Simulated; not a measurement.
# How long does PBE0 take for Al2O3?

The system is a periodic cell of composition Al2O3. A run at the PBE0 level (120 atoms, 1×1×1 shifted k mesh) took 11 min, on 7 threads of an Arm Neoverse V2.

Cell: 120 atoms, space group P1, edges of 9.548, 9.548 and 13.014 Å, angles of 90°, 90° and 120°, 8.56 Å³ per atom. Single points with forces, populations and analysis of states, run with an electronic-structure code. Settings: plane waves to 420 eV with PAW; a 1×1×1 shifted k mesh; no spin polarisation; symmetry off. Hardware for each run: 7 threads of an Arm Neoverse V2.

| Method | Gap (eV) | Largest force (eV/Å) | Wall time | Notes |
| --- | --- | --- | --- | --- |
| PBEsol | 3.09 | 29.434 | 59 s | also stress |
| PBE0 | 5.50 | 29.735 | 11 min |  |

No cost ratio is given, since the runs differ in settings. The gap is 2.41 eV wider with PBE0 than with PBEsol. The forces show that the atoms are well away from equilibrium.

Each time is the wall time of a single run on a host shared with other jobs, which makes it rough. The times of the program are those of a development build of December 2026. Gaps are read on the k mesh, which can miss the band edges. The 1×1×1 mesh is coarse, and a denser one would cost more. Results belong to these settings; their convergence is not shown here.
